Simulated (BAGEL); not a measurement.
# The cost of calculations on C2H6P2

C2H6P2 (SMILES PP1CC1) has 10 atoms, and is taken here as neutral and with spin multiplicity 1. A run at the B3LYP/cc-pVDZ level (94 basis functions) took 11 s in BAGEL, on 1 thread of an Arm Neoverse V2. Every run below took under a minute.

Neighbour distances include: P–P 2.17 Å, C–P 1.85 Å, C–C 1.49 Å, P–H 1.39 Å. Single points, run with BAGEL 1.2.2. Settings: cc-pVDZ (94 functions); density fitting with qzvpp-jkfit. Hardware for each run: 1 thread of an Arm Neoverse V2.
- HF: 1.9 s; energy −760.67412 hartree, HOMO–LUMO gap 12.87 eV, dipole 0.67 D
- B3LYP: 11 s; energy −762.53286 hartree, HOMO–LUMO gap 6.62 eV, dipole 0.57 D
- PBE0: 11 s; energy −762.14761 hartree, HOMO–LUMO gap 7.01 eV, dipole 0.59 D

No ratio to HF is drawn for B3LYP or PBE0, because of a very short run.

The B3LYP run was launched with `BAGEL_NUM_THREADS=1 BAGEL input.json > input.out`.

Times are wall-clock times, each measured once on a host shared with other jobs, which makes it rough. The results hold for the settings shown, and need not be converged.
